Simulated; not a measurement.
What r²SCAN and CCSD(T) cost for GaGeNH4O

GaGeNH4O has 8 atoms, and is taken here as neutral and with spin multiplicity 1. A run at the CCSD(T)/def2-SVP level (112 basis functions) finished in 16 s, on 2 threads of an Intel Xeon Platinum 8259CL (Cascade Lake). Every run below took under a minute.

Neighbour distances include: Ge–O 1.82 Å, Ge–N 1.80 Å, Ga–N 1.94 Å, Ge–H 1.55 Å. Single points, computed with an electronic-structure code. Each run used 2 threads of an Intel Xeon Platinum 8259CL (Cascade Lake).

Method   Basis                       Energy (hartree)  Correlation energy (hartree)  HOMO–LUMO gap (eV)  Dipole (D)  Wall time  Notes
PBE0     def2-TZVPD (221 functions)  −4133.68919       –                             5.24                1.94        11 s       also forces
MP2      def2-TZVPP (214 functions)  −4131.28927       −0.91807                      –                   –           6.9 s      20 frozen orbitals
CCSD(T)  def2-SVP (112 functions)    −4130.51111       −0.81900                      –                   –           16 s       20 frozen orbitals

No ratio to PBE0/def2-TZVPD is drawn for MP2/def2-TZVPP or CCSD(T)/def2-SVP, since the runs differ in settings.

Another geometry was used too. Neighbour distances include: Ge–O 1.83 Å, Ge–N 1.77 Å, Ga–N 2.04 Å, Ge–H 1.53 Å. Single point, computed with an electronic-structure code. Settings: def2-SVP (112 functions); no search from other starts. r²SCAN-D4 took 3.3 s on 2 threads of an Intel Xeon Platinum 8259CL (Cascade Lake). Result: energy −4133.59250 hartree, HOMO–LUMO gap 4.41 eV.

The CCSD(T)/def2-SVP run was launched with:
    dft run input.yaml --threads 2 --pin off --max-ram 4350MiB --events-out events.jsonl --progress --plain --runs-dir runs

Each time is the wall time of a single run on a shared host, where other jobs can slow it. The times of the program are those of a development build of December 2026. Unless noted, its times include a search for a lower state from other starts. The results hold for the settings shown, and need not be converged.
